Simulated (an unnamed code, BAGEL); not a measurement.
# GaAlNH5: results and run times by method

GaAlNH5 (SMILES [NH2][AlH][GaH2]) has 8 atoms, and is taken here as neutral and with spin multiplicity 3, which need not be its ground state. A run at the r²SCAN50-D3(BJ)-ATM/aug-cc-pVDZ level (131 basis functions) took 15 s in the unnamed code, on 2 threads of an AMD EPYC 7B13 (Zen 3). Every run below took under five minutes.

Neighbour distances include: Ga–Al 2.52 Å, Al–N 1.77 Å, Ga–H 1.58 Å, Al–H 1.59 Å. Single point with forces, run with the unnamed code. Settings: aug-cc-pVDZ (131 functions); unrestricted. r²SCAN50-D3(BJ)-ATM took 15 s on 2 threads of an AMD EPYC 7B13 (Zen 3). Result: energy −2224.77817 hartree, dipole 3.28 D.

Another geometry was used too. Neighbour distances include: Ga–Al 2.50 Å, Al–N 1.78 Å, Ga–H 1.64 to 1.65 Å, Al–H 1.56 Å. Single point, computed with BAGEL 1.2.2. Settings: aug-cc-pVTZ (270 functions); unrestricted; density fitting with tzvpp-jkfit. HF took 1.9 min on 1 thread of an AMD EPYC (Zen 3). Result: energy −2222.48811 hartree, dipole 4.79 D.

The r²SCAN50-D3(BJ)-ATM/aug-cc-pVDZ run was launched with `dft run in.yaml --threads 2 --pin off --events-out ev --progress --plain --max-ram 4352MiB`.

Times are wall-clock times, each measured once on a shared host, where other jobs can slow it. The times of the unnamed code are those of a development build of December 2026. Unless noted, its times include a search for a lower state from other starts. Results belong to these settings; their convergence is not shown here.
